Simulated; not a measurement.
Sr5S5 at 4 levels of theory: results, times and hardware

Sr5S5 has 10 atoms, and is taken here with a charge of −1 and with spin multiplicity 2. A run at the MP2/def2-SVPD level (265 basis functions) needed 45 s, on 4 threads of an Intel Xeon at 2.5 GHz, building on an earlier run. Every run below took under five minutes.

Neighbour distances: Sr–Sr 3.43 to 4.15 Å, Sr–S 2.71 to 3.07 Å. Single points, run with an electronic-structure code. Settings: unrestricted; no search from other starts; core potential; started from an earlier run. Each run used 4 threads of an Intel Xeon at 2.5 GHz.

Method     Basis                       Energy (hartree)  Correlation energy (hartree)  Wall time  Notes
PBE-D4     def2-TZVPD (395 functions)  −2144.46472       –                             48 s
r²SCAN-D4  def2-TZVPD (395 functions)  −2145.25936       –                             1.8 min
PBE0-D4    def2-TZVPD (395 functions)  −2144.59567       –                             1.8 min
MP2        def2-SVPD (265 functions)   −2140.76332       −1.24526                      45 s       25 frozen orbitals

No ratio to PBE-D4/def2-TZVPD is drawn for r²SCAN-D4/def2-TZVPD, PBE0-D4/def2-TZVPD or MP2/def2-SVPD, because of different settings or a start from an earlier run. The highest filled level lies above zero in at least one run, where the extra charge is then held only by the finite basis.

The MP2/def2-SVPD run was launched with:
    dft run in.yaml --threads 4 --pin off --events-out ev --progress --plain --max-ram 6963MiB

Each time is the wall time of a single run on a host shared with other jobs, which makes it rough. The times of the program are those of a development build of December 2026. The results hold for the settings shown, and need not be converged.
